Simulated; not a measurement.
# How long does r²SCAN take for BaCu3?

The system is a crystal of composition BaCu3. A run at the r²SCAN level (4 atoms, 8×8×8 k mesh) needed 12 s, on 2 threads of an Arm Neoverse V2.

Cell: 4 atoms, space group Pm-3m, edges of 4.450 Å, angles of 90°, 22.03 Å³ per atom. Single points with forces, stress and populations, computed with an electronic-structure code. Settings: an 8×8×8 k mesh; no spin polarisation. Hardware for each run: 2 threads of an Arm Neoverse V2.

| Method | Basis | Gap (eV) | Pressure (GPa) | Wall time | Notes |
| --- | --- | --- | --- | --- | --- |
| LDA | PAW, 420 eV | none | −5.4 | 4.2 s |  |
| PBEsol | PAW, 420 eV | none | −3.4 | 3.9 s |  |
| r²SCAN | PAW, 500 eV | none | −1.1 | 12 s | also fields on a grid |

No ratio to LDA is drawn for r²SCAN, since the runs differ in settings.

The r²SCAN run was launched with `dft run input.yaml --threads 2 --pin off --max-ram 2662MiB --backend cpu --events-out ev --progress --plain --runs-dir out`.

Times are wall-clock times, each measured once on a shared host, where other jobs can slow it. The times of the program are those of a development build of December 2026. Results belong to these settings; their convergence is not shown here.
